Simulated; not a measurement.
# Mg14ZnSn: results and run times by method

The system is a crystal of composition Mg14ZnSn. A run at the r²SCAN level (16 atoms, 6×6×4 k mesh) took 2.3 min, on 1 thread of an Intel Xeon Platinum 8259CL (Cascade Lake). Every run below took under five minutes.

Cell: 16 atoms, space group P-6m2, edges of 6.304, 6.304 and 10.384 Å, angles of 90°, 90° and 120°, 22.34 Å³ per atom. Single points with forces, stress, populations and field gradients, run with an electronic-structure code. Settings: a 6×6×4 k mesh; no spin polarisation. Hardware for each run: 1 thread of an Intel Xeon Platinum 8259CL (Cascade Lake).
- PBE (plane waves to 420 eV with PAW): 66 s; no gap, pressure 0.1 GPa, largest force 0.062 eV/Å
- r²SCAN (plane waves to 500 eV with PAW): 2.3 min; no gap, pressure −0.8 GPa, largest force 0.055 eV/Å

No ratio is drawn from the two times, since the runs differ in settings.

The r²SCAN run was launched with `dft run input.yaml --threads 1 --pin off --max-ram 2560MiB --backend cpu --events-out ev --progress --plain --runs-dir out`.

Each time is the wall time of a single run on a host shared with other jobs, which makes it rough. The program was a development build of December 2026, and later builds may differ in speed. Results belong to these settings; their convergence is not shown here.
